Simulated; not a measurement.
# Timings for C3H3AlF: HF and r²SCAN

C3H3AlF has 8 atoms, and is taken here as neutral and with spin multiplicity 2. A run at the r²SCAN-D4/def2-SVP level (89 basis functions) needed 3.6 s, on 2 threads of an Intel Xeon Platinum 8259CL (Cascade Lake). Every run below took under ten seconds.

Neighbour distances: Al–F 1.65 Å, Al–C 1.97 to 2.38 Å, C–C 1.33 to 1.51 Å, C–H 1.08 to 1.09 Å. Single points, run with an electronic-structure code. Settings: unrestricted. Hardware for each run: 2 threads of an Intel Xeon Platinum 8259CL (Cascade Lake).
- r²SCAN-D4 (def2-SVP, 89 functions; no search from other starts): 3.6 s; energy −457.96764 hartree
- HF (STO-3G, 32 functions): 0.38 s; energy −450.93355 hartree

No ratio is drawn from the two times, since the runs differ in settings. ⟨S²⟩ of the unrestricted determinant reaches 1.09, against 0.75 for a pure spin state.

The r²SCAN-D4/def2-SVP run was launched with `dft run input.yaml --threads 2 --pin off --max-ram 4350MiB --events-out events.jsonl --progress --plain --runs-dir runs`.

Each time is the wall time of a single run on a shared host, where other jobs can slow it. The times of the program are those of a development build of December 2026. Unless noted, its times include a search for a lower state from other starts. The results hold for the settings shown, and need not be converged.
